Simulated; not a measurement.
# How long does r²SCAN take for GeSi2H4Se?

GeSi2H4Se (SMILES [SiH3][SiH]=[Ge]=[Se]) has 8 atoms, and is taken here as neutral and with spin multiplicity 1. A run at the r²SCAN-D4/def2-SVP level (120 basis functions) took 2.3 s, on 2 threads of an Arm Neoverse V2. Every run below took under ten seconds.

Neighbour distances: Ge–Se 2.18 Å, Ge–Si 2.49 Å, Si–Si 2.34 Å, Si–H 1.47 to 1.51 Å. Single points, computed with an electronic-structure code. Hardware for each run: 2 threads of an Arm Neoverse V2.
- r²SCAN-D4 (def2-SVP, 120 functions; no search from other starts): 2.3 s; energy −5059.13076 hartree
- HF (STO-3G, 58 functions): 0.48 s; energy −4998.79526 hartree

No cost ratio is given, since the runs differ in settings.

The r²SCAN-D4/def2-SVP run was launched with `dft run input.yaml --threads 2 --pin off --max-ram 4350MiB --events-out events.jsonl --progress --plain --runs-dir runs`.

Each time is the wall time of a single run on a host shared with other jobs, which makes it rough. The times of the program are those of a development build of December 2026. Unless noted, its times include a search for a lower state from other starts. Results belong to these settings; their convergence is not shown here.
